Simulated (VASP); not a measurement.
# AuAgSb: results and run times by method

The system is a periodic cell of composition AuAgSb. A run at the r²SCAN+U level (9 atoms, 3×3×4 shifted k mesh) took 4.6 min in VASP, with 4 MPI ranks on an Intel Xeon Platinum 8488C (Sapphire Rapids).

Cell: 9 atoms, space group P1, edges of 7.280, 7.088 and 4.481 Å, angles of 89.8°, 89.6° and 61°, 22.46 Å³ per atom. Single points with forces and stress, computed with VASP 6.6.1. Settings: a 3×3×4 shifted k mesh.
- revPBE (plane waves to 500 eV with PAW (Ag, Au, Sb); no spin polarisation): 2.4 min with 1 MPI rank on an AMD EPYC (Zen 5); no gap, pressure 6.4 GPa, largest force 3.004 eV/Å
- r²SCAN+U (plane waves to 550 eV with PAW (Ag, Au, Sb); U = 4 eV on Au; spin-polarised; also populations and fields on a grid): 4.6 min with 4 MPI ranks on an Intel Xeon Platinum 8488C (Sapphire Rapids); no gap, pressure 3.1 GPa, largest force 2.754 eV/Å

No ratio is drawn from the two times, since the runs differ in hardware and settings. The forces show that the atoms are well away from equilibrium. The time of r²SCAN+U includes a first step with PBE, which took 90 s.

Each step of the r²SCAN+U run was launched with `mpirun -np 4 vasp_std > vasp.out`.

Times are wall-clock times, each measured once on a shared host, where other jobs can slow it. The results hold for the settings shown, and need not be converged.
